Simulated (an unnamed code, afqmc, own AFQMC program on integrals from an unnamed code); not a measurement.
# How long does CCSD(T) take for CH3Zn?

CH3Zn has 5 atoms, and is taken here as neutral and with spin multiplicity 4, which need not be its ground state. A run at the CCSD(T)/def2-QZVPP level (247 basis functions) finished in 13 s in the unnamed code, on one NVIDIA H100 GPU and 1 thread of an AMD EPYC 7R13 (Zen 3).

Neighbour distances: Zn–C 2.08 Å, Zn–H 1.74 Å, C–H 1.09 to 1.10 Å. Single points, run with the unnamed code. Settings: unrestricted.

| Method | Basis | Energy (hartree) | Correlation energy (hartree) | Wall time | Hardware | Notes |
| --- | --- | --- | --- | --- | --- | --- |
| PBE | def2-TZVP (97 functions) | −1818.78932 | – | 1.9 s | 1 thread, AMD EPYC 7R13 (Zen 3) |  |
| r²SCAN | def2-TZVP (97 functions) | −1819.08347 | – | 4.4 s | 1 thread, AMD EPYC 7R13 (Zen 3) |  |
| B3LYP | def2-TZVP (97 functions) | −1819.17102 | – | 2.4 s | 1 thread, AMD EPYC 7R13 (Zen 3) |  |
| PBE0 | def2-TZVP (97 functions) | −1818.81380 | – | 2.3 s | 1 thread, AMD EPYC 7R13 (Zen 3) |  |
| ωB97M-V | def2-TZVP (97 functions) | −1818.97797 | – | 9.5 s | 1 thread, AMD EPYC 7R13 (Zen 3) |  |
| B2PLYP | def2-TZVP (97 functions) | −1818.76287 | – | 3.4 s | 1 thread, AMD EPYC 7R13 (Zen 3) | 10 frozen orbitals |
| CCSD(T) | def2-TZVPP (137 functions) | −1817.89573 | −0.63481 | 6.5 s | 1 × NVIDIA H100 + 1 thread, AMD EPYC 7R13 (Zen 3) | 10 frozen orbitals |
| CCSD(T) | def2-QZVPP (247 functions) | −1817.98230 | −0.67810 | 13 s | 1 × NVIDIA H100 + 1 thread, AMD EPYC 7R13 (Zen 3) | 10 frozen orbitals |

No ratio to PBE/def2-TZVP is drawn for the higher levels, because of different hardware or settings or searches for a lower state.

The geometry is the same as above. Single point, computed with afqmc (an in-house AFQMC program). Settings: def2-TZVP (97 functions); unrestricted; 19 correlated electrons; integrals made beforehand. AFQMC/CISD (phaseless, with the CISD trial state; statistical error 0.20 millihartree) result: energy −1817.80963 hartree.

Neighbour distances at the start: Zn–C 1.78 Å, Zn–H 0.70 Å, C–H 1.03 to 1.06 Å. Geometry optimisation, run with the unnamed code. Settings: def2-SVP (60 functions); unrestricted. PBE0 took 15 s on one NVIDIA H100 GPU and 1 thread of an AMD EPYC 7R13 (Zen 3). Result: energy −1818.50870 hartree, dipole 0.50 D.

The CCSD(T)/def2-QZVPP run was launched with `dft run in.yaml --threads 1 --pin off --events-out ev --progress --plain --max-ram 24576MiB --backend cuda --devices 0, --max-vram 18GiB`.

Times are wall-clock times, each measured once on a shared host, where other jobs can slow it. Other jobs may have used the GPU too. The times of the unnamed code are those of a development build of December 2026. Unless noted, its times include a search for a lower state from other starts. Results belong to these settings; their convergence is not shown here.
